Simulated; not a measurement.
# How long does HSE06 take for MgCu32O16?

The system is a supercell of composition MgCu32O16 with a charge of +2 per cell. A run at the HSE06 level (49 atoms, 1×1×1 shifted k mesh) took 28 s, on one NVIDIA GB300 GPU and 8 threads of an Arm Neoverse V2.

Cell: 49 atoms, edges of 8.445 Å, angles of 90°, 12.29 Å³ per atom. Single point with forces, populations and analysis of states, run with an electronic-structure code. Settings: plane waves to 420 eV with PAW; a 1×1×1 shifted k mesh; no spin polarisation; symmetry off. HSE06 took 28 s on one NVIDIA GB300 GPU and 8 threads of an Arm Neoverse V2. Result: gap 2.20 eV, largest force 0.304 eV/Å.

At one k point in this cell, the results of HSE06 may be off.

Starting cell: 49 atoms, edges of 8.445 Å, angles of 90°, 12.29 Å³ per atom. Its atoms' positions may differ from those above. Relaxation of the atoms, run with an electronic-structure code. Further output: populations. Settings: plane waves to 420 eV with PAW; a 1×1×1 shifted k mesh; no spin polarisation; symmetry off. PBEsol took 44 s on one NVIDIA GB300 GPU and 8 threads of an Arm Neoverse V2. Result: gap 0.51 eV.

The HSE06 run was launched with `dft run in.yaml --threads 8 --pin off --max-ram 118750MiB --runs-dir r --events-out ev --progress --plain --backend cuda --devices 0,`.

Each time is the wall time of a single run on a shared host, where other jobs can slow it. Other jobs may have used the GPU too. The program was a development build of December 2026, and later builds may differ in speed. Gaps lie between the cell's highest filled and lowest empty level on the k mesh. The 1×1×1 mesh is coarse, and a denser one would cost more. The results hold for the settings shown, and need not be converged.
